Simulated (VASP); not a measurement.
Timings for Tl3B2As3: PBE and r²SCAN

The system is a crystal of composition Tl3B2As3. A run at the r²SCAN level (8 atoms, 6×6×6 k mesh) needed 10 min in VASP, with 1 MPI rank on an Intel Xeon.

Cell: 8 atoms, space group P6mm, edges of 6.565, 6.565 and 5.904 Å, angles of 90°, 90° and 120°, 27.55 Å³ per atom. Single points with forces, stress and fields on a grid, run with VASP 6.6.1. Settings: a 6×6×6 k mesh; no spin polarisation. Each one ran with 1 MPI rank on an Intel Xeon.

Method  Basis                      Gap (eV)  Pressure (GPa)  Largest force (eV/Å)  Wall time
PBE     PAW (As, B, Tl_d), 500 eV  none      0.1             0.041                 4.1 min
r²SCAN  PAW (As, B, Tl_d), 550 eV  none      −1.0            0.169                 10 min

No ratio is drawn from the two times, since the runs differ in settings. The time of r²SCAN includes a first step with PBE, which took 3.1 min.

Each step of the r²SCAN run was launched with:
    mpirun -np 1 vasp_std > vasp.out

Times are wall-clock times, each measured once on a shared host, where other jobs can slow it. The results hold for the settings shown, and need not be converged.
